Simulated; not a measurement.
# What LDA and CCSD(T) cost for GeSiH4F2

GeSiH4F2 (SMILES F[SiH2][GeH2][F]) has 8 atoms, and is taken here as neutral and with spin multiplicity 1. A run at the CCSD(T)/def2-TZVPP level (208 basis functions) finished in 81 s, on 4 threads of an Arm Neoverse V2. Every run below took under five minutes.

Neighbour distances include: Ge–Si 2.39 Å, Ge–F 1.75 Å, Si–F 1.60 Å, Ge–H 1.54 Å. Single points, computed with an electronic-structure code. Hardware for each run: 4 threads of an Arm Neoverse V2.

| Method | Basis | Energy (hartree) | Correlation energy (hartree) | HOMO–LUMO gap (eV) | Dipole (D) | Wall time | Notes |
| --- | --- | --- | --- | --- | --- | --- | --- |
| LDA | def2-TZVPP (208 functions) | −2563.15502 | – | 5.27 | – | 0.90 s |  |
| BLYP-D4 | def2-TZVPP (208 functions) | −2568.82181 | – | 5.46 | – | 1.4 s |  |
| B97M-V | def2-TZVPP (208 functions) | −2568.24467 | – | 6.00 | – | 6.0 s |  |
| r²SCAN-D4 | def2-TZVPP (208 functions) | −2568.66089 | – | 6.02 | 2.41 | 3.0 s | also forces |
| HSE06-D4 | def2-TZVPP (208 functions) | −2568.18861 | – | 6.77 | – | 2.2 s |  |
| PBE0-D4 | def2-TZVPP (208 functions) | −2568.20336 | – | 7.55 | – | 1.9 s |  |
| ωB97X-V | def2-TZVPP (208 functions) | −2568.47499 | – | 11.90 | – | 5.5 s |  |
| B2PLYP | def2-TZVPP (208 functions) | −2568.18334 | – | – | – | 3.3 s | 16 frozen orbitals |
| MP2 | def2-QZVPP (393 functions) | −2566.96730 | −1.19983 | – | – | 13 s | 16 frozen orbitals |
| RPA@PBE | def2-TZVPP (208 functions) | −2567.02359 | −1.39275 | – | – | 3.2 s | 16 frozen orbitals |
| CCSD(T) | def2-TZVPP (208 functions) | −2566.63582 | −0.92994 | – | – | 81 s | 16 frozen orbitals |

At the same numerical settings on the same kind of machine, B2PLYP/def2-TZVPP took about 2.4 times as long as BLYP-D4/def2-TZVPP, RPA@PBE/def2-TZVPP about 2.3 times and CCSD(T)/def2-TZVPP about 58 times. No ratio to BLYP-D4/def2-TZVPP is drawn for r²SCAN-D4/def2-TZVPP or MP2/def2-QZVPP, since the runs differ in settings.

The CCSD(T)/def2-TZVPP run was launched with `dft run in.yaml --threads 4 --pin off --events-out ev --progress --plain --max-ram 10444MiB`.

Each time is the wall time of a single run on a shared host, where other jobs can slow it. The program was a development build of December 2026, and later builds may differ in speed. Unless noted, its times include a search for a lower state from other starts. The results hold for the settings shown, and need not be converged.
